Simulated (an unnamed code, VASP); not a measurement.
# Timings for Al4SbP3: PBE, HSE06 and more

The system is a crystal of composition Al4SbP3. A run at the HSE06 level (8 atoms, 4×4×2 k mesh) finished in 1.9 min in the unnamed code, on one NVIDIA H100 GPU and 2 threads of an AMD EPYC 7R13 (Zen 3).

Cell: 8 atoms, space group Cm, edges of 6.915, 6.915 and 6.920 Å, angles of 99.6°, 99.6° and 33.6°, 22.52 Å³ per atom. Single points with forces, stress and bands on a path, computed with the unnamed code. Settings: no spin polarisation.

| Method | Basis | k mesh | Gap (eV) | Pressure (GPa) | Largest force (eV/Å) | Wall time | Hardware | Notes |
| --- | --- | --- | --- | --- | --- | --- | --- | --- |
| PBE | PAW, 420 eV | 6×6×4 | 0.75 | 1.3 | 0.062 | 19 s | 2 threads, AMD EPYC 7R13 (Zen 3) |  |
| r²SCAN | PAW, 500 eV | 6×6×4 | 1.03 | 0.0 | 0.003 | 32 s | 2 threads, AMD EPYC 7R13 (Zen 3) | also fields on a grid |
| HSE06 | PAW, 420 eV | 4×4×2 | 1.35 | −0.2 | 0.024 | 1.9 min | 1 × NVIDIA H100 + 2 threads, AMD EPYC 7R13 (Zen 3) | also fields on a grid |
| PBE0 | PAW, 420 eV | 4×4×2 | 2.02 | −0.3 | 0.024 | 87 s | 1 × NVIDIA H100 + 2 threads, AMD EPYC 7R13 (Zen 3) |  |

No ratio to PBE is drawn for r²SCAN, HSE06 or PBE0, since the runs differ in hardware or settings.

Starting cell: 8 atoms, space group Cm, edges of 6.954, 6.954 and 6.960 Å, angles of 99.6°, 99.6° and 33.6°, 22.91 Å³ per atom. Relaxation of cell and atoms, run with VASP 6.6.1. Settings: plane waves to 550 eV with PAW (Al, P, Sb); a 6×6×4 k mesh; no spin polarisation. r²SCAN result: relaxed volume 22.48 Å³/atom, gap 0.99 eV.

r²SCAN includes a first relaxation with PBE.

Each step of the r²SCAN (VASP) run was launched with `mpirun -np 1 vasp_std > vasp.out`.

Each time is the wall time of a single run on a shared host, where other jobs can slow it. Other jobs may have used the GPU too. The unnamed code was a development build of December 2026, and later builds may differ in speed. Gaps are read on the k mesh, which can miss the band edges. Results belong to these settings; their convergence is not shown here.
